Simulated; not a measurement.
# C4H5F3Se: results and run times by method

C4H5F3Se (SMILES C=C([Se]C)C(F)(F)F) has 13 atoms, and is taken here as neutral and with spin multiplicity 1. A run at the r²SCAN-D4/def2-SVP level (155 basis functions) finished in 2.5 s, on 4 threads of an Arm Neoverse V1.

Neighbour distances: C–Se 1.91 to 1.96 Å, C–F 1.34 to 1.35 Å, C–C 1.33 to 1.50 Å, C–H 1.08 to 1.09 Å. Single points, run with an electronic-structure code. Each run used 4 threads of an Arm Neoverse V1.

| Method | Basis | Energy (hartree) | Wall time | Notes |
| --- | --- | --- | --- | --- |
| r²SCAN-D4 | def2-SVP (155 functions) | −2855.64169 | 2.5 s | no search from other starts |
| HF | STO-3G (58 functions) | −2820.17565 | 0.30 s |  |

No cost ratio is given, since the runs differ in settings.

The r²SCAN-D4/def2-SVP run was launched with `dft run input.yaml --threads 4 --pin off --max-ram 7830MiB --events-out events.jsonl --progress --plain --runs-dir runs`.

Each time is the wall time of a single run on a host shared with other jobs, which makes it rough. The times of the program are those of a development build of December 2026. Unless noted, its times include a search for a lower state from other starts. The results hold for the settings shown, and need not be converged.
